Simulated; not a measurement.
The cost of calculations on CH3NOSe

CH3NOSe (SMILES NC(O)=[Se]) has 7 atoms, and is taken here as neutral and with spin multiplicity 1. A run at the CCSD(T)/def2-TZVPP level (183 basis functions) needed 1.7 min, on 2 threads of an Arm Neoverse V1.

Neighbour distances include: C–Se 1.81 Å, C–O 1.33 Å, C–N 1.33 Å, O–H 0.97 Å. Single points, computed with an electronic-structure code. Each run used 2 threads of an Arm Neoverse V1.

Method      Basis                       Energy (hartree)  Correlation energy (hartree)  HOMO–LUMO gap (eV)  Dipole (D)  Wall time  Notes
BLYP-D4     def2-TZVPP (183 functions)  −2571.53541       –                             3.49                –           2.0 s
revPBE-D4   def2-TZVPP (183 functions)  −2571.29679       –                             3.56                –           2.1 s
B97M-V      def2-TZVPP (183 functions)  −2571.05447       –                             4.08                –           9.5 s
r²SCAN-D4   def2-TZVPP (183 functions)  −2571.43068       –                             3.94                3.76        6.0 s      also forces
HSE06-D4    def2-TZVPP (183 functions)  −2571.05531       –                             4.79                –           3.3 s
PBE0-D4     def2-TZVPP (183 functions)  −2571.06043       –                             5.57                –           3.1 s
r²SCAN0-D4  def2-TZVPP (183 functions)  −2571.39624       –                             5.84                –           5.5 s
PBE-QIDH    def2-TZVPP (183 functions)  −2570.71136       –                             –                   –           6.5 s      12 frozen orbitals
MP2         def2-QZVPP (350 functions)  −2570.12722       −1.21757                      –                   –           21 s       12 frozen orbitals
RPA@PBE     def2-TZVPP (183 functions)  −2570.12844       −1.32847                      –                   –           6.0 s      12 frozen orbitals
CCSD(T)     def2-TZVPP (183 functions)  −2569.77191       −0.91728                      –                   –           1.7 min    12 frozen orbitals

On like hardware and at like settings, PBE-QIDH/def2-TZVPP took about 3.2 times as long as BLYP-D4/def2-TZVPP, RPA@PBE/def2-TZVPP about 2.9 times and CCSD(T)/def2-TZVPP about 50 times. No ratio to BLYP-D4/def2-TZVPP is drawn for r²SCAN-D4/def2-TZVPP or MP2/def2-QZVPP, since the runs differ in settings.

The CCSD(T)/def2-TZVPP run was launched with:
    dft run in.yaml --threads 2 --pin off --events-out ev --progress --plain --max-ram 4352MiB

Times are wall-clock times, each measured once on a shared host, where other jobs can slow it. The times of the program are those of a development build of December 2026. Unless noted, its times include a search for a lower state from other starts. Results belong to these settings; their convergence is not shown here.
